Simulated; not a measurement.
# How long does PBE0 take for C2H6MoOS?

C2H6MoOS has 11 atoms, and is taken here with a charge of −1 and with spin multiplicity 2. A run at the PBE0/def2-TZVPD level (254 basis functions) took 19 s, on 2 threads of an Arm Neoverse V1. Every run below took under a minute.

Neighbour distances: Mo–S 2.11 Å, Mo–O 1.66 Å, Mo–C 2.09 Å, C–H 1.10 to 1.11 Å. Single point, computed with an electronic-structure code. Settings: def2-TZVPD (254 functions); unrestricted; no search from other starts; core potential. PBE0 took 19 s on 2 threads of an Arm Neoverse V1. Result: energy −621.32919 hartree.

Another geometry was used too. Neighbour distances: Mo–S 2.11 Å, Mo–O 1.67 Å, Mo–C 2.09 Å, C–H 1.09 to 1.10 Å. Single point with forces, run with an electronic-structure code. Settings: ANO-RCC-VTZP (276 functions); unrestricted. r²SCAN-D3(BJ)-ATM took 57 s on 4 threads of an Arm Neoverse V1. Result: energy −4602.95483 hartree.

The PBE0/def2-TZVPD run was launched with `dft run input.yaml --threads 2 --pin off --max-ram 5220MiB --events-out events.jsonl --progress --plain --runs-dir runs`.

Times are wall-clock times, each measured once on a host shared with other jobs, which makes it rough. The program was a development build of December 2026, and later builds may differ in speed. Unless noted, its times include a search for a lower state from other starts. The results hold for the settings shown, and need not be converged.
